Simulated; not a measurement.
# What PBE and CCSDT(Q) cost for GePH3

GePH3 has 5 atoms, and is taken here as neutral and with spin multiplicity 3, which need not be its ground state. A run at the CCSDT(Q)/cc-pVDZ level (60 basis functions) finished in 36 s, on 1 thread of an Arm Neoverse V1. Every run below took under a minute.

Neighbour distances: Ge–P 2.32 Å, Ge–H 1.55 Å, P–H 1.42 Å. Single points, computed with an electronic-structure code. Each run used 1 thread of an Arm Neoverse V1.

| Method | Basis | Energy (hartree) | Correlation energy (hartree) | Dipole (D) | Wall time | Notes |
| --- | --- | --- | --- | --- | --- | --- |
| PBE | cc-pVDZ (60 functions) | −2419.57064 | – | – | 2.0 s | unrestricted |
| r²SCAN | cc-pVDZ (60 functions) | −2420.01519 | – | 0.65 | 6.0 s | unrestricted; also forces |
| HF | cc-pVDZ (60 functions) | −2417.77138 | – | – | 1.1 s | unrestricted |
| B3LYP | cc-pVDZ (60 functions) | −2420.11836 | – | – | 2.8 s | unrestricted |
| r²SCAN0 | cc-pVDZ (60 functions) | −2419.99505 | – | – | 6.5 s | unrestricted |
| r²SCANh | cc-pVDZ (60 functions) | −2420.00684 | – | – | 5.5 s | unrestricted |
| B2PLYP | cc-pVDZ (60 functions) | −2419.49222 | – | – | 2.9 s | 19 frozen orbitals; unrestricted |
| RPA@PBE | cc-pVDZ (60 functions) | −2418.11047 | −0.37192 | – | 2.5 s | 19 frozen orbitals; unrestricted |
| MRCISD+Q(2,4) | 6-31G (48 functions) | −2417.51548 | – | – | 3.3 s | frozen core; restricted open-shell |
| CCSD(T) | cc-pVDZ (60 functions) | −2417.99889 | −0.22751 | – | 5.5 s | 19 frozen orbitals; unrestricted; no search from other starts; also forces |
| CCSDT(Q) | cc-pVDZ (60 functions) | −2418.00049 | −0.22910 | – | 36 s | 19 frozen orbitals; unrestricted |

No ratio to PBE/cc-pVDZ is drawn for the higher levels, because of different settings or searches for a lower state.

Another geometry was used too. Neighbour distances: Ge–P 2.33 Å, Ge–H 1.50 to 1.52 Å, P–H 1.53 Å. The geometry need not be a minimum. Single points, computed with an electronic-structure code. Settings: cc-pVDZ (60 functions); unrestricted. Hardware for each run: 1 thread of an Arm Neoverse V1.

| Method | Energy (hartree) | Correlation energy (hartree) | Wall time | Notes |
| --- | --- | --- | --- | --- |
| PBE | −2419.56700 | – | 2.0 s |  |
| MP2 | −2417.94727 | −0.18088 | 1.0 s | 19 frozen orbitals |

No ratio is drawn from the two times, because of searches for a lower state.

The CCSDT(Q)/cc-pVDZ run was launched with `dft run in.yaml --threads 1 --pin off --events-out ev --progress --plain --max-ram 2393MiB`.

Times are wall-clock times, each measured once on a shared host, where other jobs can slow it. The program was a development build of December 2026, and later builds may differ in speed. Unless noted, its times include a search for a lower state from other starts. Results belong to these settings; their convergence is not shown here.
